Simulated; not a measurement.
# How long does PBE0 take for C4H6Mg?

C4H6Mg has 11 atoms, and is taken here as neutral and with spin multiplicity 3, which need not be its ground state. A run at the PBE0-D4/def2-TZVP level (192 basis functions) finished in 11 s, on 4 threads of an AMD EPYC 7R43 (Zen 3). Every run below took under a minute.

Neighbour distances: Mg–C 2.08 Å, C–C 1.34 Å, C–H 1.10 Å. Single points, run with an electronic-structure code. Settings: def2-TZVP (192 functions); unrestricted; no search from other starts. Hardware for each run: 4 threads of an AMD EPYC 7R43 (Zen 3).

| Method | Energy (hartree) | Wall time | Notes |
| --- | --- | --- | --- |
| PBE-D4 | −355.60923 | 7.0 s | started from an earlier run |
| r²SCAN-D4 | −355.81888 | 9.0 s | started from an earlier run |
| PBE0-D4 | −355.64110 | 11 s |  |

No ratio to PBE-D4 is drawn for r²SCAN-D4 or PBE0-D4, because of different settings or a start from an earlier run.

The PBE0-D4 run was launched with `dft run in.yaml --threads 4 --pin off --events-out ev --progress --plain --max-ram 3916MiB`.

Each time is the wall time of a single run on a shared host, where other jobs can slow it. The times of the program are those of a development build of December 2026. Results belong to these settings; their convergence is not shown here.
